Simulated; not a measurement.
# What r²SCAN and CCSD(T) cost for AlSiNHCl

AlSiNHCl (SMILES [Si]=[N][AlH][Cl]) has 5 atoms, and is taken here as neutral and with spin multiplicity 1. A run at the CCSD(T)/def2-TZVP level (148 basis functions) finished in 5.4 s, on 2 threads of an Intel Xeon 6975P-C (Granite Rapids).

Neighbour distances: Al–Cl 2.12 Å, Si–N 1.58 Å, Al–N 1.77 Å, Al–H 1.56 Å. Single points, computed with an electronic-structure code. Each one ran with 2 threads of an Intel Xeon 6975P-C (Granite Rapids).

| Method | Basis | Energy (hartree) | Correlation energy (hartree) | HOMO–LUMO gap (eV) | Dipole (D) | Wall time | Notes |
| --- | --- | --- | --- | --- | --- | --- | --- |
| PBE0 | def2-TZVPD (178 functions) | −1047.16650 | – | 6.20 | 2.78 | 2.6 s | also forces |
| CCSD(T) | def2-TZVP (148 functions) | −1046.14248 | −0.60496 | – | – | 5.4 s | 16 frozen orbitals |

No ratio is drawn from the two times, since the runs differ in settings.

Another geometry was used too. Neighbour distances: Al–Cl 2.04 Å, Si–N 1.61 Å, Al–N 1.77 Å, Al–H 1.53 Å. Single point, computed with an electronic-structure code. Settings: def2-SVP (73 functions); no search from other starts. r²SCAN-D4 took 0.62 s on 2 threads of an Intel Xeon 6975P-C (Granite Rapids). Result: energy −1047.09632 hartree, HOMO–LUMO gap 4.53 eV.

The CCSD(T)/def2-TZVP run was launched with `dft run input.yaml --threads 2 --pin off --max-ram 4350MiB --events-out events.jsonl --progress --plain --runs-dir runs`.

Each time is the wall time of a single run on a host shared with other jobs, which makes it rough. The program was a development build of December 2026, and later builds may differ in speed. Unless noted, its times include a search for a lower state from other starts. Results belong to these settings; their convergence is not shown here.
